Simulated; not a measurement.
How long does r²SCAN take for InSi3H4F?

InSi3H4F has 9 atoms, and is taken here as neutral and with spin multiplicity 1. A run at the r²SCAN-D4/def2-SVP level (114 basis functions) needed 2.9 s, on 2 threads of an Intel Xeon Platinum 8259CL (Cascade Lake). Every run below took under ten seconds.

Neighbour distances: In–Si 3.01 Å, In–F 2.24 Å, Si–Si 2.27 to 2.34 Å, Si–H 1.47 to 1.51 Å. No bond of normal length joins InSi3H3F and H, which come within 1.97 Å. Single points, computed with an electronic-structure code. Hardware for each run: 2 threads of an Intel Xeon Platinum 8259CL (Cascade Lake).

Method     Basis                     Energy (hartree)  HOMO–LUMO gap (eV)  Wall time  Notes
r²SCAN-D4  def2-SVP (114 functions)  −1160.36824       0.83                2.9 s      no search from other starts; core potential
HF         STO-3G (63 functions)     −6639.78148       –                   1.4 s

No cost ratio is given, since the runs differ in settings.

The r²SCAN-D4/def2-SVP run was launched with:
    dft run input.yaml --threads 2 --pin off --max-ram 4350MiB --events-out events.jsonl --progress --plain --runs-dir runs

Times are wall-clock times, each measured once on a host shared with other jobs, which makes it rough. The times of the program are those of a development build of December 2026. Unless noted, its times include a search for a lower state from other starts. The results hold for the settings shown, and need not be converged.
